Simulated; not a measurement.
# What r²SCAN and CCSD(T) cost for CH3F3GeO

CH3F3GeO (SMILES [OH][Ge]([F])([F])[CH2]F) has 9 atoms, and is taken here as neutral and with spin multiplicity 1. A run at the CCSD(T)/def2-SVP level (117 basis functions) needed 22 s, on 2 threads of an Arm Neoverse V2.

Neighbour distances include: Ge–F 1.73 Å, Ge–O 1.74 Å, Ge–C 1.94 Å, C–F 1.36 Å. Single points, run with an electronic-structure code. Each run used 2 threads of an Arm Neoverse V2.

| Method | Basis | Energy (hartree) | Correlation energy (hartree) | Wall time | Notes |
| --- | --- | --- | --- | --- | --- |
| MP2 | def2-TZVPP (245 functions) | −2489.85931 | −1.40358 | 6.0 s | 14 frozen orbitals |
| CCSD(T) | def2-SVP (117 functions) | −2488.79807 | −1.13993 | 22 s | 14 frozen orbitals |

No cost ratio is given, since the runs differ in settings.

Another geometry was used too. Neighbour distances include: Ge–F 1.72 to 1.75 Å, Ge–O 1.71 Å, Ge–C 2.01 Å, C–F 1.36 Å. Single point, run with an electronic-structure code. Settings: def2-SVP (117 functions); no search from other starts. r²SCAN-D4 took 2.0 s on 2 threads of an Arm Neoverse V2. Result: energy −2490.97837 hartree, HOMO–LUMO gap 7.12 eV.

The CCSD(T)/def2-SVP run was launched with `dft run input.yaml --threads 2 --pin off --max-ram 5220MiB --events-out events.jsonl --progress --plain --runs-dir runs`.

Times are wall-clock times, each measured once on a shared host, where other jobs can slow it. The times of the program are those of a development build of December 2026. Unless noted, its times include a search for a lower state from other starts. The results hold for the settings shown, and need not be converged.
